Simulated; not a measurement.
# How long does CCSD(T) take for AlHO2?

AlHO2 has 4 atoms, and is taken here with a charge of −1 and with spin multiplicity 2. A run at the CCSD(T)/def2-TZVPD level (132 basis functions) finished in 18 s, on 4 threads of an Arm Neoverse V1, building on an earlier run. Every run below took under a minute.

Neighbour distances: Al–O 1.62 to 1.69 Å, O–H 0.97 Å. Single points, run with an electronic-structure code. Settings: def2-TZVPD (132 functions); unrestricted. Hardware for each run: 4 threads of an Arm Neoverse V1.
- PBE-D4 (no search from other starts; started from an earlier run): 1.1 s; energy −393.34540 hartree
- r²SCAN-D4 (no search from other starts; started from an earlier run): 2.3 s; energy −393.52953 hartree
- PBE0-D4: 1.2 s; energy −393.34874 hartree
- CCSD(T) (7 frozen orbitals; no search from other starts; started from an earlier run): 18 s; energy −392.93541 hartree, correlation energy −0.60202 hartree

No ratio to PBE-D4 is drawn for r²SCAN-D4, PBE0-D4 or CCSD(T), because of different settings or a start from an earlier run. The highest filled level lies above zero in at least one run, where the extra charge is then held only by the finite basis.

The CCSD(T) run was launched with `dft run in.yaml --threads 4 --pin off --events-out ev --progress --plain --max-ram 3916MiB`.

Each time is the wall time of a single run on a host shared with other jobs, which makes it rough. The program was a development build of December 2026, and later builds may differ in speed. Unless noted, its times include a search for a lower state from other starts. Results belong to these settings; their convergence is not shown here.
